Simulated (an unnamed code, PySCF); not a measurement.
# C4H8F2S: results and run times by method

C4H8F2S (SMILES CSC(C)C(F)F) has 15 atoms, and is taken here as neutral and with spin multiplicity 1.

Neighbour distances: C–S 1.82 to 1.84 Å, C–F 1.36 Å, C–C 1.52 Å, C–H 1.08 to 1.10 Å. Single points, run with the unnamed code. Each run used 4 threads of an Arm Neoverse V2.

| Method | Basis | Energy (hartree) | Wall time | Notes |
| --- | --- | --- | --- | --- |
| r²SCAN-D4 | def2-SVP (142 functions) | −754.52007 | 1.7 s | no search from other starts |
| HF | STO-3G (47 functions) | −743.54533 | 0.16 s |  |

No cost ratio is given, since the runs differ in settings.

Another geometry was used too. Neighbour distances: C–S 1.82 to 1.83 Å, C–F 1.35 to 1.36 Å, C–C 1.52 to 1.53 Å, C–H 1.08 to 1.10 Å. NMR calculation with field gradients, run with PySCF 2.14.0 (with in-house routines). Settings: aug-cc-pVDZ (237 functions); density fitting; CAM-B3LYP. Result: mean C shielding 147.5 ppm, mean H shielding 29.29 ppm, HOMO–LUMO gap 8.38 eV.

The r²SCAN-D4/def2-SVP run was launched with `dft run input.yaml --threads 4 --pin off --max-ram 7830MiB --events-out events.jsonl --progress --plain --runs-dir runs`.

Each time is the wall time of a single run on a shared host, where other jobs can slow it. The times of the unnamed code are those of a development build of December 2026. Unless noted, its times include a search for a lower state from other starts. The results hold for the settings shown, and need not be converged.
